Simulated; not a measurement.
# How long does CCSD(T) take for B2SiH2OF?

B2SiH2OF (SMILES O=BB(F)[SiH2]) has 7 atoms, and is taken here as neutral and with spin multiplicity 2. A run at the CCSD(T)/def2-SVP level (84 basis functions) finished in 22 s, on 1 thread of an Arm Neoverse V2. Every run below took under a minute.

Neighbour distances include: B–Si 1.97 Å, B–F 1.34 Å, B–O 1.21 Å, B–B 1.68 Å. Single points, computed with an electronic-structure code. Settings: unrestricted. Hardware for each run: 1 thread of an Arm Neoverse V2.
- MP2 (def2-TZVPP, 194 functions; 9 frozen orbitals): 11 s; energy −514.68200 hartree, correlation energy −0.76217 hartree
- CCSD(T) (def2-SVP, 84 functions; 9 frozen orbitals): 22 s; energy −514.20188 hartree, correlation energy −0.65507 hartree

No cost ratio is given, since the runs differ in settings.

Another geometry was used too. Neighbour distances include: B–Si 1.91 Å, B–F 1.37 Å, B–O 1.20 Å, B–B 1.64 Å. Single point, computed with an electronic-structure code. Settings: def2-SVP (84 functions); unrestricted; no search from other starts. r²SCAN-D4 took 4.5 s on 1 thread of an Arm Neoverse V2. Result: energy −515.09558 hartree.

The CCSD(T)/def2-SVP run was launched with `dft run input.yaml --threads 1 --pin off --max-ram 2610MiB --events-out events.jsonl --progress --plain --runs-dir runs`.

Each time is the wall time of a single run on a host shared with other jobs, which makes it rough. The program was a development build of December 2026, and later builds may differ in speed. Unless noted, its times include a search for a lower state from other starts. The results hold for the settings shown, and need not be converged.
